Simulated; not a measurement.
The cost of calculations on BeBr2

BeBr2 has 3 atoms, and is taken here as neutral and with spin multiplicity 1. A run at the CCSD(T)/def2-TZVPP level (115 basis functions) finished in 3.0 s, on 4 threads of an Arm Neoverse V1, building on an earlier run. Every run below took under ten seconds.

Neighbour distances: Be–Br 1.95 Å. Single points, run with an electronic-structure code. Settings: no search from other starts; started from an earlier run. Each run used 4 threads of an Arm Neoverse V1.

Method      Basis                       Energy (hartree)  Correlation energy (hartree)  HOMO–LUMO gap (eV)  Wall time  Notes
LDA         def2-TZVP (115 functions)   −5155.86711       –                             6.17                0.45 s
PBE-D4      def2-TZVP (115 functions)   −5162.38766       –                             6.27                0.90 s     also forces
r²SCAN-D4   def2-TZVP (115 functions)   −5163.15637       –                             7.04                1.6 s
HF          def2-TZVP (115 functions)   −5159.62060       –                             13.01               0.55 s
BHLYP-D4    def2-TZVP (115 functions)   −5163.18236       –                             9.88                1.1 s
HSE06-D4    def2-TZVP (115 functions)   −5162.58194       –                             7.55                1.2 s
r²SCANh-D4  def2-TZVP (115 functions)   −5163.15582       –                             7.76                1.8 s
PBE-QIDH    def2-TZVP (115 functions)   −5161.96006       –                             –                   1.9 s      18 frozen orbitals
MP2         def2-TZVP (115 functions)   −5160.22775       −0.60706                      –                   0.75 s     18 frozen orbitals
RPA@PBE     def2-TZVP (115 functions)   −5160.50676       −0.91912                      –                   1.3 s      18 frozen orbitals
CCSD(T)     def2-TZVPP (115 functions)  −5160.26231       −0.64162                      –                   3.0 s      18 frozen orbitals

No ratio to PBE-D4/def2-TZVP is drawn for the higher levels, since the runs differ in settings.

The CCSD(T)/def2-TZVPP run was launched with:
    dft run in.yaml --threads 4 --pin off --events-out ev --progress --plain --max-ram 3916MiB

Times are wall-clock times, each measured once on a shared host, where other jobs can slow it. The times of the program are those of a development build of December 2026. The results hold for the settings shown, and need not be converged.
